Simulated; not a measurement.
# How long does CCSD(T) take for AlSnSi2H4?

AlSnSi2H4 (SMILES [SiH3][Si]1=[Sn+][AlH]1) has 8 atoms, and is taken here with a charge of +1 and with spin multiplicity 3, which need not be its ground state. A run at the CCSD(T)/def2-SVP level (100 basis functions) took 27 s, on 2 threads of an Arm Neoverse V2. Every run below took under a minute.

Neighbour distances include: Sn–Si 2.61 Å, Al–Sn 2.94 Å, Si–Si 2.38 Å, Al–Si 2.44 Å. Single points, run with an electronic-structure code. Settings: unrestricted; core potential. Hardware for each run: 2 threads of an Arm Neoverse V2.

| Method | Basis | Energy (hartree) | Correlation energy (hartree) | Wall time | Notes |
| --- | --- | --- | --- | --- | --- |
| MP2 | def2-TZVPP (232 functions) | −1035.79530 | −0.56939 | 32 s | 19 frozen orbitals |
| CCSD(T) | def2-SVP (100 functions) | −1035.30648 | −0.37708 | 27 s | 19 frozen orbitals |

No ratio is drawn from the two times, since the runs differ in settings.

The CCSD(T)/def2-SVP run was launched with `dft run input.yaml --threads 2 --pin off --max-ram 4350MiB --events-out events.jsonl --progress --plain --runs-dir runs`.

Each time is the wall time of a single run on a shared host, where other jobs can slow it. The program was a development build of December 2026, and later builds may differ in speed. Unless noted, its times include a search for a lower state from other starts. Results belong to these settings; their convergence is not shown here.
